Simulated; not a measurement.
# C8H16Si: results and run times by method

C8H16Si has 25 atoms, and is taken here as neutral and with spin multiplicity 3, which need not be its ground state. A run at the PBE0-D4/def2-TZVP level (381 basis functions) needed 33 s, on 4 threads of an Arm Neoverse V2.

Neighbour distances: Si–C 1.88 to 1.91 Å, C–C 1.34 to 1.49 Å, C–H 1.09 to 1.11 Å. Single points, computed with an electronic-structure code. Settings: def2-TZVP (381 functions); unrestricted; no search from other starts. Hardware for each run: 4 threads of an Arm Neoverse V2.
- PBE-D4 (started from an earlier run): 14 s; energy −603.36640 hartree
- r²SCAN-D4 (started from an earlier run): 26 s; energy −603.73171 hartree
- PBE0-D4: 33 s; energy −603.44862 hartree

No ratio to PBE-D4 is drawn for r²SCAN-D4 or PBE0-D4, because of different settings or a start from an earlier run.

The PBE0-D4 run was launched with `dft run in.yaml --threads 4 --pin off --events-out ev --progress --plain --max-ram 6963MiB`.

Each time is the wall time of a single run on a host shared with other jobs, which makes it rough. The times of the program are those of a development build of December 2026. Results belong to these settings; their convergence is not shown here.
